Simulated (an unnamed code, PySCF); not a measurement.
# C2H7NSSi2 at 4 levels of theory: results, times and hardware

C2H7NSSi2 (SMILES C#C[SiH2]S[SiH2]N) has 13 atoms, and is taken here as neutral and with spin multiplicity 1. A run at the CCSD(T)/def2-SVP level (131 basis functions) took 13 s in the unnamed code, on 4 threads of an Arm Neoverse V1.

Neighbour distances include: Si–S 2.14 to 2.19 Å, Si–N 1.72 Å, Si–C 1.83 Å, C–C 1.22 Å. Single points, computed with the unnamed code. Each run used 4 threads of an Arm Neoverse V1.
- MP2 (def2-TZVPP, 317 functions; 18 frozen orbitals): 8.1 s; energy −1110.71863 hartree, correlation energy −0.93624 hartree
- CCSD(T) (def2-SVP, 131 functions; 18 frozen orbitals): 13 s; energy −1110.11258 hartree, correlation energy −0.83592 hartree

No cost ratio is given, since the runs differ in settings.

Another geometry was used too. Neighbour distances include: Si–S 2.15 Å, Si–N 1.71 Å, Si–C 1.85 Å, C–C 1.20 Å. NMR calculation with field gradients, run with PySCF 2.14.0 (with in-house routines). Settings: pcSseg-1 (158 functions); density fitting; PBE0. Result: mean C shielding 90.7 ppm, mean H shielding 28.31 ppm, HOMO–LUMO gap 6.75 eV.

Another geometry was used too. Neighbour distances include: Si–S 2.15 to 2.16 Å, Si–N 1.72 Å, Si–C 1.85 Å, C–C 1.20 Å. Single point, computed with the unnamed code. Settings: def2-SVP (131 functions); no search from other starts. r²SCAN-D4 took 1.9 s on 4 threads of an Arm Neoverse V1. Result: energy −1111.79952 hartree.

The CCSD(T)/def2-SVP run was launched with `dft run input.yaml --threads 4 --pin off --max-ram 7830MiB --events-out events.jsonl --progress --plain --runs-dir runs`.

Each time is the wall time of a single run on a host shared with other jobs, which makes it rough. The times of the unnamed code are those of a development build of December 2026. Unless noted, its times include a search for a lower state from other starts. Results belong to these settings; their convergence is not shown here.
